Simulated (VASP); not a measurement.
ScMo at 2 levels of theory: results, times and hardware

The system is a crystal of composition ScMo. A relaxation of cell and atoms at the r²SCAN level (2 atoms, 8×8×8 k mesh) needed 7.1 min in VASP, with 1 MPI rank on an AMD EPYC (Zen 5). Every run below took under ten minutes.

Starting cell: 2 atoms, space group Pm-3m, edges of 3.415 Å, angles of 90°, 19.91 Å³ per atom. Relaxations of cell and atoms, computed with VASP 6.6.1. Settings: no spin polarisation.

Method  Basis                       k mesh  Relaxed volume (Å³/atom)  Gap (eV)  Wall time  Hardware
PBEsol  PAW (Mo_sv, Sc_sv), 600 eV  7×7×7   17.57                     none      44 s       1 MPI rank, Intel Xeon Platinum 8259CL (Cascade Lake)
r²SCAN  PAW (Mo_sv, Sc_sv), 550 eV  8×8×8   18.21                     none      7.1 min    1 MPI rank, AMD EPYC (Zen 5)

No cost ratio is given, since the runs differ in hardware and settings. The time of r²SCAN includes a first relaxation with PBE, which took 65 s.

Each step of the r²SCAN run was launched with:
    mpirun -np 1 vasp_std > vasp.out

Each time is the wall time of a single run on a host shared with other jobs, which makes it rough. The results hold for the settings shown, and need not be converged.
